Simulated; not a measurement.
# C2H3FS: results and run times by method

C2H3FS (SMILES CC(F)=S) has 7 atoms, and is taken here as neutral and with spin multiplicity 3, which need not be its ground state. A run at the PBE0/def2-TZVPD level (187 basis functions) finished in 8.1 s, on 1 thread of an Intel Xeon 6975P-C (Granite Rapids). Every run below took under ten seconds.

Neighbour distances: C–S 1.61 Å, C–F 1.33 Å, C–C 1.49 Å, C–H 1.09 to 1.10 Å. Single point, computed with an electronic-structure code. Settings: def2-TZVPD (187 functions); unrestricted. PBE0 took 8.1 s on 1 thread of an Intel Xeon 6975P-C (Granite Rapids). Result: energy −575.69522 hartree.

Another geometry was used too. Neighbour distances: C–S 1.61 Å, C–F 1.34 Å, C–C 1.48 Å, C–H 1.09 Å. Single point, computed with an electronic-structure code. Settings: def2-SVP (75 functions); unrestricted; no search from other starts. r²SCAN-D4 took 1.7 s on 1 thread of an Intel Xeon 6975P-C (Granite Rapids). Result: energy −575.55567 hartree.

The PBE0/def2-TZVPD run was launched with `dft run input.yaml --threads 1 --pin off --max-ram 2610MiB --events-out events.jsonl --progress --plain --runs-dir runs`.

Each time is the wall time of a single run on a shared host, where other jobs can slow it. The program was a development build of December 2026, and later builds may differ in speed. Unless noted, its times include a search for a lower state from other starts. Results belong to these settings; their convergence is not shown here.
